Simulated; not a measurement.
# How long does CCSD(T) take for C4H4N2Si?

C4H4N2Si (SMILES N#CC1=CC=N[SiH2]1) has 11 atoms, and is taken here as neutral and with spin multiplicity 1. A run at the CCSD(T)/def2-SVP level (122 basis functions) needed 23 s, on 2 threads of an Intel Xeon at 2.7 GHz. Every run below took under a minute.

Neighbour distances include: Si–N 1.78 Å, Si–C 1.91 Å, C–N 1.16 to 1.28 Å, C–C 1.36 to 1.50 Å. Single points, run with an electronic-structure code. Each one ran with 2 threads of an Intel Xeon at 2.7 GHz.

| Method | Basis | Energy (hartree) | Correlation energy (hartree) | Wall time | Notes |
| --- | --- | --- | --- | --- | --- |
| MP2 | def2-TZVPP (284 functions) | −552.82263 | −1.10816 | 17 s | 11 frozen orbitals |
| CCSD(T) | def2-SVP (122 functions) | −552.29973 | −0.99132 | 23 s | 11 frozen orbitals |

No ratio is drawn from the two times, since the runs differ in settings.

Another geometry was used too. Neighbour distances include: Si–N 1.75 Å, Si–C 1.92 Å, C–N 1.15 to 1.27 Å, C–C 1.35 to 1.45 Å. Single point, computed with an electronic-structure code. Settings: def2-SVP (122 functions); no search from other starts. r²SCAN-D4 took 2.6 s on 2 threads of an Intel Xeon at 2.7 GHz. Result: energy −553.31580 hartree.

The CCSD(T)/def2-SVP run was launched with `dft run input.yaml --threads 2 --pin off --max-ram 4350MiB --events-out events.jsonl --progress --plain --runs-dir runs`.

Times are wall-clock times, each measured once on a host shared with other jobs, which makes it rough. The times of the program are those of a development build of December 2026. Unless noted, its times include a search for a lower state from other starts. Results belong to these settings; their convergence is not shown here.
